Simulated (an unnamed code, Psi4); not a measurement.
# InSiH3Cl2 at 13 levels of theory: results, times and hardware

InSiH3Cl2 (SMILES [SiH3][In]([Cl])[Cl]) has 7 atoms, and is taken here as neutral and with spin multiplicity 1. A run at the CCSD(T)/def2-TZVPP level (218 basis functions) finished in 1.7 min in the unnamed code, on 4 threads of an Arm Neoverse V1.

Neighbour distances: In–Cl 2.33 Å, In–Si 2.55 Å, Si–H 1.48 Å. Single points, run with the unnamed code. Settings: core potential. Each one ran with 4 threads of an Arm Neoverse V1.

| Method | Basis | Energy (hartree) | Correlation energy (hartree) | HOMO–LUMO gap (eV) | Dipole (D) | Wall time | Notes |
| --- | --- | --- | --- | --- | --- | --- | --- |
| LDA | def2-TZVPP (218 functions) | −1397.50072 | – | 4.18 | – | 1.1 s |  |
| BLYP-D4 | def2-TZVPP (218 functions) | −1401.93347 | – | 4.20 | – | 2.0 s |  |
| B97M-V | def2-TZVPP (218 functions) | −1401.67017 | – | 4.63 | – | 9.0 s |  |
| r²SCAN-D4 | def2-TZVPP (218 functions) | −1401.96512 | – | 4.74 | 3.88 | 5.5 s | also forces |
| HSE06-D4 | def2-TZVPP (218 functions) | −1401.53550 | – | 5.39 | – | 3.6 s |  |
| PBE0-D4 | def2-TZVPP (218 functions) | −1401.55921 | – | 6.15 | – | 3.2 s |  |
| r²SCAN0-D4 | def2-TZVPP (218 functions) | −1401.92221 | – | 6.42 | – | 6.0 s |  |
| PBE-QIDH | def2-TZVPP (218 functions) | −1401.09732 | – | – | – | 5.5 s | 19 frozen orbitals |
| MP2 | def2-QZVPP (382 functions) | −1400.09995 | −1.01657 | – | – | 13 s | 19 frozen orbitals |
| RPA@PBE | def2-TZVPP (218 functions) | −1400.24694 | −1.26371 | – | – | 4.6 s | 19 frozen orbitals |
| CCSD(T) | def2-TZVPP (218 functions) | −1399.90439 | −0.85665 | – | – | 1.7 min | 19 frozen orbitals |

On like hardware and at like settings, PBE-QIDH/def2-TZVPP took about 4.8 times as long as LDA/def2-TZVPP, RPA@PBE/def2-TZVPP about 4.0 times and CCSD(T)/def2-TZVPP about 87 times. No ratio to LDA/def2-TZVPP is drawn for r²SCAN-D4/def2-TZVPP or MP2/def2-QZVPP, since the runs differ in settings.

Another geometry was used too. Neighbour distances: In–Cl 2.32 to 2.33 Å, In–Si 2.55 Å, Si–H 1.48 Å. Single points, run with Psi4 1.11. Settings: density fitting; core potential. Each run used 2 threads of an AMD EPYC 7R43 (Zen 3).

| Method | Basis | Energy (hartree) | Correlation energy (hartree) | HOMO–LUMO gap (eV) | Dipole (D) | Notes |
| --- | --- | --- | --- | --- | --- | --- |
| PBE-D4 | def2-TZVPP (218 functions) | −1401.45481 | – | 4.29 | 3.71 |  |
| r²SCAN-D4 | def2-TZVPP (218 functions) | −1401.96521 | – | 4.74 | 3.88 |  |
| B3LYP-D4 | def2-TZVPP (218 functions) | −1402.11095 | – | 5.68 | 3.88 |  |
| MP2 | def2-QZVPP (382 functions) | −1400.09958 | −1.01642 | – | – | 19 frozen orbitals; density fitting for correlation |
| CCSD(T) | def2-TZVPP (218 functions) | −1399.90521 | −0.85767 | – | – | 19 frozen orbitals; density fitting for correlation |

No ratio to PBE-D4/def2-TZVPP is drawn for the higher levels, since the runs differ in settings.

The CCSD(T)/def2-TZVPP (unnamed code) run was launched with `dft run in.yaml --threads 4 --pin off --events-out ev --progress --plain --max-ram 10444MiB`.

Times are wall-clock times, each measured once on a shared host, where other jobs can slow it. The unnamed code was a development build of December 2026, and later builds may differ in speed. Unless noted, its times include a search for a lower state from other starts. Results belong to these settings; their convergence is not shown here.
